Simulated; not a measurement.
# What PBE and CCSD(T) cost for C2H8GaNSi

C2H8GaNSi (SMILES [CH3][GaH][N]=C[SiH3]) has 13 atoms, and is taken here as neutral and with spin multiplicity 1. A run at the CCSD(T)/def2-TZVPP level (295 basis functions) took 5.5 s, on one NVIDIA H100 GPU and 2 threads of an AMD EPYC 7R13 (Zen 3). Every run below took under ten seconds.

Neighbour distances include: Ga–N 1.83 Å, Ga–C 1.96 Å, Si–C 1.90 Å, C–N 1.25 Å. Single points, run with an electronic-structure code. Each one ran with one NVIDIA H100 GPU and 2 threads of an AMD EPYC 7R13 (Zen 3).

| Method | Basis | Energy (hartree) | Correlation energy (hartree) | HOMO–LUMO gap (eV) | Dipole (D) | Wall time | Notes |
| --- | --- | --- | --- | --- | --- | --- | --- |
| PBE-D4 | def2-TZVPP (295 functions) | −2349.54250 | – | 2.94 | 0.77 | 3.2 s | also forces |
| r²SCAN-D4 | def2-TZVPP (295 functions) | −2350.04054 | – | 3.30 | 0.80 | 3.7 s | also forces |
| B3LYP-D4 | def2-TZVPP (295 functions) | −2350.25712 | – | 4.78 | 0.80 | 2.8 s | also forces |
| PBE0-D4 | def2-TZVPP (295 functions) | −2349.62224 | – | 5.18 | – | 2.6 s |  |
| ωB97X-V | def2-TZVPP (295 functions) | −2349.89291 | – | 9.58 | – | 3.3 s |  |
| B2PLYP | def2-TZVPP (295 functions) | −2349.55227 | – | – | – | 2.8 s | 17 frozen orbitals |
| MP2 | def2-QZVPP (570 functions) | −2348.30326 | −1.18721 | – | – | 6.0 s | 17 frozen orbitals |
| CCSD(T) | def2-TZVPP (295 functions) | −2348.04025 | −0.97997 | – | – | 5.5 s | 17 frozen orbitals |

No ratio to PBE-D4/def2-TZVPP is drawn for the higher levels, because of different settings or a GPU on a shared host.

The CCSD(T)/def2-TZVPP run was launched with `dft run in.yaml --threads 2 --pin off --events-out ev --progress --plain --max-ram 22528MiB --backend cuda --devices 0, --max-vram 18GiB`.

Times are wall-clock times, each measured once on a host shared with other jobs, which makes it rough. Other jobs may have used the GPU too. The program was a development build of December 2026, and later builds may differ in speed. Unless noted, its times include a search for a lower state from other starts. The results hold for the settings shown, and need not be converged.
